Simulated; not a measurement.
# The cost of calculations on C2H6CdO2

C2H6CdO2 has 11 atoms, and is taken here as neutral and with spin multiplicity 3, which need not be its ground state. A run at the PBE0-D4/def2-TZVP level (200 basis functions) needed 9.0 s, on 4 threads of an Arm Neoverse V1. Every run below took under ten seconds.

Neighbour distances: Cd–O 1.98 Å, C–O 1.40 Å, C–H 1.11 Å. Single points, run with an electronic-structure code. Settings: def2-TZVP (200 functions); unrestricted; no search from other starts; core potential. Hardware for each run: 4 threads of an Arm Neoverse V1.

| Method | Energy (hartree) | Wall time | Notes |
| --- | --- | --- | --- |
| PBE-D4 | −397.72619 | 3.3 s | started from an earlier run |
| r²SCAN-D4 | −397.91288 | 8.0 s | started from an earlier run |
| PBE0-D4 | −397.69947 | 9.0 s |  |

No ratio to PBE-D4 is drawn for r²SCAN-D4 or PBE0-D4, because of different settings or a start from an earlier run.

The PBE0-D4 run was launched with `dft run in.yaml --threads 4 --pin off --events-out ev --progress --plain --max-ram 3916MiB`.

Times are wall-clock times, each measured once on a shared host, where other jobs can slow it. The times of the program are those of a development build of December 2026. Results belong to these settings; their convergence is not shown here.
